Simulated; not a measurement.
Ta24N40H at 3 levels of theory: results, times and hardware

The system is a supercell of composition Ta24N40H. A run at the HSE06 level (65 atoms, 1×1×1 shifted k mesh) finished in 56 s, on one NVIDIA H100 GPU and 4 threads of an AMD EPYC 7R13 (Zen 3), building on an earlier run.

Cell: 65 atoms, edges of 7.755, 10.212 and 10.235 Å, angles of 90°, 12.47 Å³ per atom. Single points with forces, run with an electronic-structure code. Settings: a 1×1×1 shifted k mesh; spin-polarised; total moment held. Hardware for each run: one NVIDIA H100 GPU and 4 threads of an AMD EPYC 7R13 (Zen 3).

Method  Basis                         Gap (eV)  Largest force (eV/Å)  Net moment (μB)  Wall time  Notes
PBEsol  PAW (an earlier set), 550 eV  0.07      0.029                 1.00             8.8 s
r²SCAN  PAW (an earlier set), 500 eV  0.12      0.652                 1.00             11 s
HSE06   PAW (an earlier set), 420 eV  0.41      0.689                 1.00             56 s       started from an earlier run; also populations, field gradients and analysis of states

No ratio to PBEsol is drawn for r²SCAN or HSE06, since the runs differ in settings. At one k point in this cell, the results of HSE06 may be off.

Each time is the wall time of a single run on a host shared with other jobs, which makes it rough. Other jobs may have used the GPU too. The times of the program are those of a development build of December 2026. With spin, its times can include a search for a lower state. Gaps lie between the cell's highest filled and lowest empty level on the k mesh. The 1×1×1 mesh is coarse, and a denser one would cost more. Results belong to these settings; their convergence is not shown here.
